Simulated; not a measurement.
# CH2ClNSSi at 2 levels of theory: results, times and hardware

CH2ClNSSi has 7 atoms, and is taken here with a charge of +1 and with spin multiplicity 2. A run at the r²SCAN50/def2-TZVPD level (227 basis functions) needed 37 s, on 2 threads of an Arm Neoverse V1.

Neighbour distances include: Si–Cl 2.03 Å, Si–S 2.10 Å, Si–N 1.76 Å, Si–C 1.75 Å. Single points with forces, computed with an electronic-structure code. Settings: unrestricted. Each run used 2 threads of an Arm Neoverse V1.
- LC-ωPBE (cc-pVDZ, 92 functions): 4.7 s; energy −1241.22954 hartree
- r²SCAN50 (def2-TZVPD, 227 functions): 37 s; energy −1241.53510 hartree

No ratio is drawn from the two times, since the runs differ in settings.

The r²SCAN50/def2-TZVPD run was launched with `dft run in.yaml --threads 2 --pin off --events-out ev --progress --plain --max-ram 4352MiB`.

Each time is the wall time of a single run on a host shared with other jobs, which makes it rough. The program was a development build of December 2026, and later builds may differ in speed. Unless noted, its times include a search for a lower state from other starts. The results hold for the settings shown, and need not be converged.
